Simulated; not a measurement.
# BSiH4O2F: results and run times by method

BSiH4O2F (SMILES OB[SiH](O)F) has 9 atoms, and is taken here as neutral and with spin multiplicity 1. A run at the CCSD(T)/def2-TZVPP level (222 basis functions) finished in 2.9 min, on 2 threads of an Arm Neoverse V1.

Neighbour distances include: Si–F 1.61 Å, Si–O 1.64 Å, B–Si 2.03 Å, B–O 1.35 Å. Single points, run with an electronic-structure code. Each one ran with 2 threads of an Arm Neoverse V1.

| Method | Basis | Energy (hartree) | Correlation energy (hartree) | HOMO–LUMO gap (eV) | Dipole (D) | Wall time | Notes |
| --- | --- | --- | --- | --- | --- | --- | --- |
| LDA | def2-TZVPP (222 functions) | −564.15241 | – | 4.11 | – | 1.6 s |  |
| revPBE-D4 | def2-TZVPP (222 functions) | −567.17888 | – | 4.40 | – | 2.7 s |  |
| B97M-V | def2-TZVPP (222 functions) | −567.17410 | – | 4.87 | – | 14 s |  |
| r²SCAN-D4 | def2-TZVPP (222 functions) | −567.16422 | – | 4.90 | 1.77 | 6.5 s | also forces |
| CAM-B3LYP-D4 | def2-TZVPP (222 functions) | −567.25278 | – | 9.20 | – | 4.4 s |  |
| HSE06-D4 | def2-TZVPP (222 functions) | −566.89072 | – | 5.86 | – | 4.3 s |  |
| PBE0-D4 | def2-TZVPP (222 functions) | −566.91017 | – | 6.65 | – | 3.8 s |  |
| PBE-QIDH | def2-TZVPP (222 functions) | −566.78905 | – | – | – | 7.5 s | 9 frozen orbitals |
| MP2 | def2-QZVPP (418 functions) | −566.45197 | −1.02346 | – | – | 26 s | 9 frozen orbitals |
| RPA@PBE | def2-TZVPP (222 functions) | −566.83137 | −1.48853 | – | – | 7.0 s | 9 frozen orbitals |
| CCSD(T) | def2-TZVPP (222 functions) | −566.40670 | −1.00105 | – | – | 2.9 min | 9 frozen orbitals |

On like hardware and at like settings, PBE-QIDH/def2-TZVPP took about 4.7 times as long as LDA/def2-TZVPP, RPA@PBE/def2-TZVPP about 4.4 times and CCSD(T)/def2-TZVPP about 110 times. No ratio to LDA/def2-TZVPP is drawn for r²SCAN-D4/def2-TZVPP or MP2/def2-QZVPP, since the runs differ in settings.

The CCSD(T)/def2-TZVPP run was launched with `dft run in.yaml --threads 2 --pin off --events-out ev --progress --plain --max-ram 4352MiB`.

Each time is the wall time of a single run on a host shared with other jobs, which makes it rough. The times of the program are those of a development build of December 2026. Unless noted, its times include a search for a lower state from other starts. The results hold for the settings shown, and need not be converged.
